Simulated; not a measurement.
The cost of calculations on C2H10GeN2

C2H10GeN2 (SMILES [CH3][Ge]([CH3])([NH2])[NH2]) has 15 atoms, and is taken here as neutral and with spin multiplicity 1. A run at the CCSD(T)/def2-SVP level (138 basis functions) needed 27 s, on 4 threads of an Arm Neoverse V2. Every run below took under a minute.

Neighbour distances: Ge–N 1.84 Å, Ge–C 1.95 Å, N–H 1.01 Å, C–H 1.09 Å. Single points, run with an electronic-structure code. Hardware for each run: 4 threads of an Arm Neoverse V2.

Method     Basis                       Energy (hartree)  Correlation energy (hartree)  HOMO–LUMO gap (eV)  Dipole (D)  Wall time  Notes
LDA        def2-TZVPP (312 functions)  −2264.02233       –                             5.43                –           2.2 s
BLYP-D4    def2-TZVPP (312 functions)  −2268.85299       –                             5.24                –           3.4 s
B97M-V     def2-TZVPP (312 functions)  −2268.46625       –                             5.91                –           16 s
r²SCAN-D4  def2-TZVPP (312 functions)  −2268.75306       –                             6.41                1.11        8.5 s      also forces
HSE06-D4   def2-TZVPP (312 functions)  −2268.37859       –                             6.85                –           6.5 s
LC-ωPBE    def2-TZVPP (312 functions)  −2268.49156       –                             12.44               –           4.7 s
PBE0-D4    def2-TZVPP (312 functions)  −2268.38984       –                             7.62                –           6.0 s
B2PLYP     def2-TZVPP (312 functions)  −2268.33774       –                             –                   –           11 s       13 frozen orbitals
MP2        def2-TZVPP (312 functions)  −2267.01077       −1.05504                      –                   –           8.0 s      13 frozen orbitals
RPA@PBE    def2-TZVPP (312 functions)  −2267.59228       −1.70145                      –                   –           13 s       13 frozen orbitals
CCSD(T)    def2-SVP (138 functions)    −2266.40555       −0.94428                      –                   –           27 s       13 frozen orbitals

With matching settings and hardware, B2PLYP/def2-TZVPP took about 4.8 times as long as LDA/def2-TZVPP, MP2/def2-TZVPP about 3.6 times and RPA@PBE/def2-TZVPP about 5.9 times. No ratio to LDA/def2-TZVPP is drawn for r²SCAN-D4/def2-TZVPP or CCSD(T)/def2-SVP, since the runs differ in settings.

The CCSD(T)/def2-SVP run was launched with:
    dft run in.yaml --threads 4 --pin off --events-out ev --progress --plain --max-ram 11315MiB

Each time is the wall time of a single run on a host shared with other jobs, which makes it rough. The times of the program are those of a development build of December 2026. Unless noted, its times include a search for a lower state from other starts. The results hold for the settings shown, and need not be converged.
